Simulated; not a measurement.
# The cost of calculations on C3H5BO

C3H5BO (SMILES BC1=CCO1) has 10 atoms, and is taken here as neutral and with spin multiplicity 1. A run at the CCSD(T)/def2-TZVPP level (225 basis functions) finished in 1.9 min, on 2 threads of an Arm Neoverse V2. Every run below took under five minutes.

Neighbour distances include: C–O 1.40 to 1.45 Å, C–C 1.35 to 1.49 Å, B–C 1.52 Å, C–H 1.08 to 1.09 Å. Single points, computed with an electronic-structure code. Each one ran with 2 threads of an Arm Neoverse V2.

| Method | Basis | Energy (hartree) | Correlation energy (hartree) | HOMO–LUMO gap (eV) | Dipole (D) | Wall time | Notes |
| --- | --- | --- | --- | --- | --- | --- | --- |
| LDA | def2-TZVPP (225 functions) | −215.47842 | – | 2.66 | – | 1.4 s |  |
| revPBE-D4 | def2-TZVPP (225 functions) | −217.35208 | – | 2.71 | – | 2.4 s |  |
| B97M-V | def2-TZVPP (225 functions) | −217.38315 | – | 3.14 | – | 9.5 s |  |
| r²SCAN-D4 | def2-TZVPP (225 functions) | −217.26407 | – | 3.10 | 2.32 | 5.5 s | also forces |
| HSE06-D4 | def2-TZVPP (225 functions) | −217.12267 | – | 3.99 | – | 3.2 s |  |
| PBE0-D4 | def2-TZVPP (225 functions) | −217.13500 | – | 4.77 | – | 2.9 s |  |
| r²SCAN0-D4 | def2-TZVPP (225 functions) | −217.23708 | – | 5.04 | – | 5.5 s |  |
| PBE-QIDH | def2-TZVPP (225 functions) | −217.09177 | – | – | – | 6.5 s | 5 frozen orbitals |
| MP2 | def2-QZVPP (435 functions) | −216.92619 | −0.86575 | – | – | 24 s | 5 frozen orbitals |
| RPA@PBE | def2-TZVPP (225 functions) | −217.31896 | −1.32284 | – | – | 6.5 s | 5 frozen orbitals |
| CCSD(T) | def2-TZVPP (225 functions) | −216.93036 | −0.87965 | – | – | 1.9 min | 5 frozen orbitals |

On like hardware and at like settings, PBE-QIDH/def2-TZVPP took about 4.5 times as long as LDA/def2-TZVPP, RPA@PBE/def2-TZVPP about 4.5 times and CCSD(T)/def2-TZVPP about 80 times. No ratio to LDA/def2-TZVPP is drawn for r²SCAN-D4/def2-TZVPP or MP2/def2-QZVPP, since the runs differ in settings.

The CCSD(T)/def2-TZVPP run was launched with `dft run in.yaml --threads 2 --pin off --events-out ev --progress --plain --max-ram 4352MiB`.

Each time is the wall time of a single run on a shared host, where other jobs can slow it. The times of the program are those of a development build of December 2026. Unless noted, its times include a search for a lower state from other starts. The results hold for the settings shown, and need not be converged.
